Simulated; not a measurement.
# How long does r²SCAN take for CH3BClMg?

CH3BClMg (SMILES C=[B][MgH-][Cl]) has 7 atoms, and is taken here with a charge of −1 and with spin multiplicity 1. A run at the r²SCAN-D4/def2-SVPD level (112 basis functions) finished in 1.9 s, on 2 threads of an Arm Neoverse V1. Every run below took under ten seconds.

Neighbour distances include: Mg–Cl 2.39 Å, Mg–B 2.12 Å, B–C 1.39 Å, Mg–H 1.79 Å. Single points, run with an electronic-structure code. Each run used 2 threads of an Arm Neoverse V1.
- r²SCAN-D4 (def2-SVPD, 112 functions; no search from other starts): 1.9 s; energy −724.73434 hartree
- HF (STO-3G, 31 functions): 0.10 s; energy −715.09429 hartree

No ratio is drawn from the two times, since the runs differ in settings.

The r²SCAN-D4/def2-SVPD run was launched with `dft run input.yaml --threads 2 --pin off --max-ram 4350MiB --events-out events.jsonl --progress --plain --runs-dir runs`.

Each time is the wall time of a single run on a host shared with other jobs, which makes it rough. The times of the program are those of a development build of December 2026. Unless noted, its times include a search for a lower state from other starts. Results belong to these settings; their convergence is not shown here.
